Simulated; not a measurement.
# How long does MP2 take for CBO3?

CBO3 (SMILES O=BO[C]=O) has 5 atoms, and is taken here as neutral and with spin multiplicity 2. A run at the MP2/def2-TZVPP level (155 basis functions) needed 3.6 s, on 1 thread of an Arm Neoverse V2. Every run below took under a minute.

Neighbour distances: C–O 1.18 to 1.39 Å, B–O 1.22 to 1.35 Å. Single points, run with an electronic-structure code. Settings: unrestricted. Each one ran with 1 thread of an Arm Neoverse V2.

| Method | Basis | Energy (hartree) | Correlation energy (hartree) | Dipole (D) | Wall time | Notes |
| --- | --- | --- | --- | --- | --- | --- |
| PBE0 | def2-TZVPD (194 functions) | −288.44403 | – | 1.32 | 8.4 s | also forces |
| MP2 | def2-TZVPP (155 functions) | −288.19255 | −0.90154 | – | 3.6 s | 5 frozen orbitals |
| CCSD(T) | def2-SVP (70 functions) | −287.70102 | −0.75736 | – | 10 s | 5 frozen orbitals |

No ratio to PBE0/def2-TZVPD is drawn for MP2/def2-TZVPP or CCSD(T)/def2-SVP, since the runs differ in settings.

Another geometry was used too. Neighbour distances: C–O 1.19 to 1.31 Å, B–O 1.19 to 1.33 Å. Single point, computed with an electronic-structure code. Settings: def2-SVP (70 functions); unrestricted; no search from other starts. r²SCAN-D4 took 2.2 s on 1 thread of an Arm Neoverse V2. Result: energy −288.27351 hartree.

The MP2/def2-TZVPP run was launched with `dft run input.yaml --threads 1 --pin off --max-ram 2610MiB --events-out events.jsonl --progress --plain --runs-dir runs`.

Times are wall-clock times, each measured once on a shared host, where other jobs can slow it. The times of the program are those of a development build of December 2026. Unless noted, its times include a search for a lower state from other starts. The results hold for the settings shown, and need not be converged.
